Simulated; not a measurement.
# How long does HSE06 take for MgZn46O48?

The system is a supercell of composition MgZn46O48 with a charge of −2 per cell. A run at the HSE06 level (95 atoms, 1×1×1 k mesh) finished in 16 s, on one NVIDIA H100 GPU and 4 threads of an AMD EPYC 7R13 (Zen 3). Every run below took under a minute.

Cell: 95 atoms, edges of 11.362, 11.362 and 10.588 Å, angles of 90°, 90° and 120°, 12.46 Å³ per atom. Single points with forces, computed with an electronic-structure code. Settings: no spin polarisation. Hardware for each run: one NVIDIA H100 GPU and 4 threads of an AMD EPYC 7R13 (Zen 3).

| Method | Basis | k mesh | Gap (eV) | Largest force (eV/Å) | Wall time |
| --- | --- | --- | --- | --- | --- |
| PBE | PAW (an earlier set), 420 eV | 1×1×1 shifted | 1.91 | 0.033 | 5.0 s |
| r²SCAN | PAW (an earlier set), 500 eV | 1×1×1 | 1.13 | 0.251 | 4.4 s |
| HSE06 | PAW (an earlier set), 420 eV | 1×1×1 | 2.33 | 0.302 | 16 s |

No ratio to PBE is drawn for r²SCAN or HSE06, since the runs differ in settings.

Each time is the wall time of a single run on a host shared with other jobs, which makes it rough. Other jobs may have used the GPU too. The program was a development build of December 2026, and later builds may differ in speed. Gaps lie between the cell's highest filled and lowest empty level on the k mesh. Results belong to these settings; their convergence is not shown here.
